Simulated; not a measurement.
# What r²SCAN and CCSD(T) cost for CHGeSb

CHGeSb (SMILES [CH]1=[Ge]=[Sb]1) has 4 atoms, and is taken here as neutral and with spin multiplicity 1. A run at the CCSD(T)/def2-TZVPP level (143 basis functions) took 69 s, on 1 thread of an Arm Neoverse V1.

Neighbour distances: Ge–Sb 2.64 Å, C–Sb 2.04 Å, Ge–C 1.90 Å, C–H 1.10 Å. Single points, run with an electronic-structure code. Settings: core potential. Each one ran with 1 thread of an Arm Neoverse V1.
- PBE0 (def2-TZVPD, 156 functions; also forces): 7.2 s; energy −2355.63177 hartree, HOMO–LUMO gap 3.18 eV, dipole 0.55 D
- CCSD(T) (def2-TZVPP, 143 functions; 14 frozen orbitals): 69 s; energy −2353.79341 hartree, correlation energy −0.75603 hartree

No cost ratio is given, since the runs differ in settings.

Another geometry was used too. Neighbour distances: Ge–Sb 2.62 Å, C–Sb 2.04 Å, Ge–C 1.86 Å, C–H 1.08 Å. Single point, run with an electronic-structure code. Settings: def2-SVP (77 functions); no search from other starts; core potential. r²SCAN-D4 took 2.0 s on 1 thread of an Arm Neoverse V1. Result: energy −2355.68488 hartree.

The CCSD(T)/def2-TZVPP run was launched with `dft run input.yaml --threads 1 --pin off --max-ram 2610MiB --events-out events.jsonl --progress --plain --runs-dir runs`.

Times are wall-clock times, each measured once on a shared host, where other jobs can slow it. The program was a development build of December 2026, and later builds may differ in speed. Unless noted, its times include a search for a lower state from other starts. Results belong to these settings; their convergence is not shown here.
